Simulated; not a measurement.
# Al2Cl4F2 at 2 levels of theory: results, times and hardware

Al2Cl4F2 (SMILES [F][Al-]1([F])[Cl+][Al-]([Cl])([Cl])[Cl+]1) has 8 atoms, and is taken here as neutral and with spin multiplicity 1. A run at the r²SCAN-D4/def2-SVP level (136 basis functions) needed 5.1 s, on 2 threads of an AMD EPYC 7R43 (Zen 3).

Neighbour distances: Al–Cl 2.02 to 2.26 Å, Al–F 1.64 Å. Single points, run with an electronic-structure code. Each run used 2 threads of an AMD EPYC 7R43 (Zen 3).

| Method | Basis | Energy (hartree) | HOMO–LUMO gap (eV) | Wall time | Notes |
| --- | --- | --- | --- | --- | --- |
| r²SCAN-D4 | def2-SVP (136 functions) | −2524.69589 | 7.73 | 5.1 s | no search from other starts |
| HF | STO-3G (64 functions) | −2492.94232 | – | 0.91 s |  |

No ratio is drawn from the two times, since the runs differ in settings.

The r²SCAN-D4/def2-SVP run was launched with `dft run input.yaml --threads 2 --pin off --max-ram 6090MiB --events-out events.jsonl --progress --plain --runs-dir runs`.

Each time is the wall time of a single run on a shared host, where other jobs can slow it. The program was a development build of December 2026, and later builds may differ in speed. Unless noted, its times include a search for a lower state from other starts. The results hold for the settings shown, and need not be converged.
